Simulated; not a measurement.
# How long does r²SCAN take for PtAl3?

The system is a crystal of composition PtAl3. A relaxation of cell and atoms at the r²SCAN level (4 atoms, 6×6×6 k mesh) took 16 s, on 1 thread of a virtual AMD Turin (Zen 5). Every run below took under a minute.

Starting cell: 4 atoms, space group Fm-3m, edges of 4.532 Å, angles of 60°, 16.45 Å³ per atom. Relaxations of cell and atoms, run with an electronic-structure code. Settings: a 6×6×6 k mesh; no spin polarisation.

| Method | Basis | Relaxed volume (Å³/atom) | Gap (eV) | Wall time | Hardware |
| --- | --- | --- | --- | --- | --- |
| PBE | PAW, 420 eV | 15.53 | none | 6.9 s | 1 thread, Arm Neoverse V1 |
| r²SCAN | PAW, 500 eV | 15.05 | none | 16 s | 1 thread, virtual AMD Turin (Zen 5) |

No ratio is drawn from the two times, since the runs differ in hardware and settings.

The r²SCAN run was launched with `dft run input.yaml --threads 1 --pin off --max-ram 3072MiB --backend cpu --events-out ev --progress --plain --runs-dir out`.

Each time is the wall time of a single run on a host shared with other jobs, which makes it rough. The times of the program are those of a development build of December 2026. The results hold for the settings shown, and need not be converged.
